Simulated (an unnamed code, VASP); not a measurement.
# Cd2ZnSe3 at 2 levels of theory: results, times and hardware

The system is a crystal of composition Cd2ZnSe3. A relaxation of cell and atoms at the r²SCAN+rVV10 level (6 atoms, 6×6×6 k mesh) took 2.0 min in the unnamed code, on 2 threads of an Arm Neoverse V2.

Starting cell: 6 atoms, space group P6/mmm, edges of 6.703, 6.703 and 3.955 Å, angles of 90°, 90° and 120°, 25.65 Å³ per atom. Relaxation of cell and atoms, run with the unnamed code. Further output: fields on a grid. Settings: plane waves to 500 eV with PAW; a 6×6×6 k mesh; no spin polarisation. r²SCAN+rVV10 took 2.0 min on 2 threads of an Arm Neoverse V2. Result: relaxed volume 26.39 Å³/atom, no gap.

The cell is the same as at the start above. Single point with forces, stress and fields on a grid, computed with VASP 6.6.1. Settings: plane waves to 500 eV with PAW (Cd, Se, Zn); a 6×6×6 k mesh; no spin polarisation. PBEsol result: no gap, pressure 0.3 GPa.

The r²SCAN+rVV10 run was launched with `dft run input.yaml --threads 2 --pin off --max-ram 2211MiB --backend cpu --events-out ev --progress --plain --runs-dir out`.

Times are wall-clock times, each measured once on a shared host, where other jobs can slow it. The times of the unnamed code are those of a development build of December 2026. The results hold for the settings shown, and need not be converged.
